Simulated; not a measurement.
AlGe2 at 10 levels of theory: results, times and hardware

AlGe2 has 3 atoms, and is taken here as neutral and with spin multiplicity 4, which need not be its ground state. A run at the CCSDT(Q)/cc-pVTZ level (120 basis functions) finished in 39 s, on one NVIDIA H100 GPU and 2 threads of an AMD EPYC 7R13 (Zen 3).

Neighbour distances: Ge–Ge 2.37 Å, Al–Ge 2.52 Å. Single points, run with an electronic-structure code. Settings: cc-pVTZ (120 functions).

Method    Energy (hartree)  Correlation energy (hartree)  Wall time  Hardware                                            Notes
PBE       −4395.71503       –                             4.7 s      1 × NVIDIA H100 + 2 threads, AMD EPYC 7R13 (Zen 3)  unrestricted
r²SCAN    −4396.42588       –                             3.6 s      1 × NVIDIA H100 + 2 threads, AMD EPYC 7R13 (Zen 3)  unrestricted
HF        −4392.69547       –                             26 s       1 thread, AMD EPYC 7R13 (Zen 3)                     unrestricted
B3LYP     −4396.57622       –                             3.4 s      1 × NVIDIA H100 + 2 threads, AMD EPYC 7R13 (Zen 3)  unrestricted
HSE06     −4395.83200       –                             6.5 s      1 × NVIDIA H100 + 2 threads, AMD EPYC 7R13 (Zen 3)  unrestricted
ωB97M-V   −4396.22044       –                             6.5 s      1 × NVIDIA H100 + 2 threads, AMD EPYC 7R13 (Zen 3)  unrestricted
B2PLYP    −4395.52793       –                             3.7 s      1 × NVIDIA H100 + 2 threads, AMD EPYC 7R13 (Zen 3)  33 frozen orbitals; unrestricted
RPA@PBE   −4393.07445       −0.42679                      19 s       1 × NVIDIA H100 + 2 threads, AMD EPYC 7R13 (Zen 3)  33 frozen orbitals; unrestricted
CCSD(T)   −4392.96437       −0.28144                      35 s       1 × NVIDIA H100 + 2 threads, AMD EPYC 7R13 (Zen 3)  33 frozen orbitals; restricted open-shell
CCSDT(Q)  −4392.96766       −0.28473                      39 s       1 × NVIDIA H100 + 2 threads, AMD EPYC 7R13 (Zen 3)  33 frozen orbitals; restricted open-shell

No ratio to PBE is drawn for the higher levels, because of different settings or searches for a lower state. ⟨S²⟩ of the unrestricted determinant reaches 4.02, against 3.75 for a pure spin state. CCSDT(Q) lies 3.29 millihartree below CCSD(T).

The CCSDT(Q) run was launched with:
    dft run in.yaml --threads 2 --pin off --events-out ev --progress --plain --max-ram 16896MiB --backend cuda --devices 0, --max-vram 18GiB

Each time is the wall time of a single run on a host shared with other jobs, which makes it rough. Other jobs may have used the GPU too. The times of the program are those of a development build of December 2026. Unless noted, its times include a search for a lower state from other starts. Results belong to these settings; their convergence is not shown here.
